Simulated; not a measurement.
# What HF and r²SCAN cost for CH6AsB

CH6AsB (SMILES C[B][AsH3+]) has 9 atoms, and is taken here with a charge of +1 and with spin multiplicity 2. A run at the r²SCAN-D4/def2-SVP level (90 basis functions) needed 2.1 s, on 2 threads of an Intel Xeon Platinum 8259CL (Cascade Lake). Every run below took under ten seconds.

Neighbour distances: B–As 1.95 Å, B–C 1.51 Å, As–H 1.47 to 1.50 Å, C–H 1.09 to 1.10 Å. Single points, run with an electronic-structure code. Settings: unrestricted. Each one ran with 2 threads of an Intel Xeon Platinum 8259CL (Cascade Lake).

| Method | Basis | Energy (hartree) | Wall time | Notes |
| --- | --- | --- | --- | --- |
| r²SCAN-D4 | def2-SVP (90 functions) | −2301.69732 | 2.1 s | no search from other starts |
| HF | STO-3G (34 functions) | −2274.29832 | 0.42 s |  |

No ratio is drawn from the two times, since the runs differ in settings.

The r²SCAN-D4/def2-SVP run was launched with `dft run input.yaml --threads 2 --pin off --max-ram 4350MiB --events-out events.jsonl --progress --plain --runs-dir runs`.

Times are wall-clock times, each measured once on a shared host, where other jobs can slow it. The times of the program are those of a development build of December 2026. Unless noted, its times include a search for a lower state from other starts. Results belong to these settings; their convergence is not shown here.
